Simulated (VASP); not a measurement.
# WSnO3: results and run times by method

The system is a crystal of composition WSnO3. A run at the PBE0 level (5 atoms, 3×3×3 k mesh) needed 2.0 min in VASP, with 1 MPI rank on an Intel Xeon 6975P-C (Granite Rapids). Every run below took under five minutes.

Cell: 5 atoms, space group Pm-3m, edges of 3.838 Å, angles of 90°, 11.31 Å³ per atom. Single points, run with VASP 6.6.1. Settings: plane waves to 520 eV with PAW (O, Sn_d, W_sv); no spin polarisation.
- PBE (9×9×9 mesh): 55 s with 1 MPI rank on an AMD EPYC 7R13 (Zen 3); no gap, pressure 37.7 GPa
- PBE0 (3×3×3 mesh; PRECFOCK = Fast; also fields on a grid): 2.0 min with 1 MPI rank on an Intel Xeon 6975P-C (Granite Rapids); no gap, pressure 31.5 GPa

No cost ratio is given, since the runs differ in hardware and settings. The time of PBE0 includes a first step with PBE, which took 5.8 s. A busy host probably lengthened the run of PBE.

Each step of the PBE0 run was launched with `mpirun -np 1 vasp_std > vasp.out`.

Each time is the wall time of a single run on a host shared with other jobs, which makes it rough. The 3×3×3 mesh is coarse, and a denser one would cost more. Results belong to these settings; their convergence is not shown here.
